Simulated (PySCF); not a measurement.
# What B97-D and PBE0 cost for C7H23N2Si4

C7H23N2Si4 (SMILES C[SiH2][Si](C)([SiH3])[SiH3].Cn1cc[n+](C)c1) has 36 atoms, and is taken here with a charge of +1 and with spin multiplicity 1. An NMR calculation at the PBE0/pcSseg-1 level (364 basis functions) needed 3.5 min in PySCF, on 1 thread of an AMD EPYC 7R43 (Zen 3).

Neighbour distances include: Si–Si 2.35 Å, Si–C 1.90 to 1.92 Å, C–N 1.33 to 1.44 Å, C–C 1.36 Å. No bond of normal length joins C2H14Si4 and C5H9N2, which come within 2.31 Å. NMR calculations, computed with PySCF 2.14.0 (with in-house routines). Settings: density fitting. Each run used 1 thread of an AMD EPYC 7R43 (Zen 3).
- B97-D (6-31G, 179 functions): 2.3 min; mean C shielding 135.7 ppm, mean H shielding 29.97 ppm, HOMO–LUMO gap 3.87 eV
- PBE0 (pcSseg-1, 364 functions): 3.5 min; mean C shielding 120.1 ppm, mean H shielding 28.39 ppm, HOMO–LUMO gap 5.75 eV

No cost ratio is given, since the runs differ in settings.

Each time is the wall time of a single run on a host shared with other jobs, which makes it rough. The results hold for the settings shown, and need not be converged.
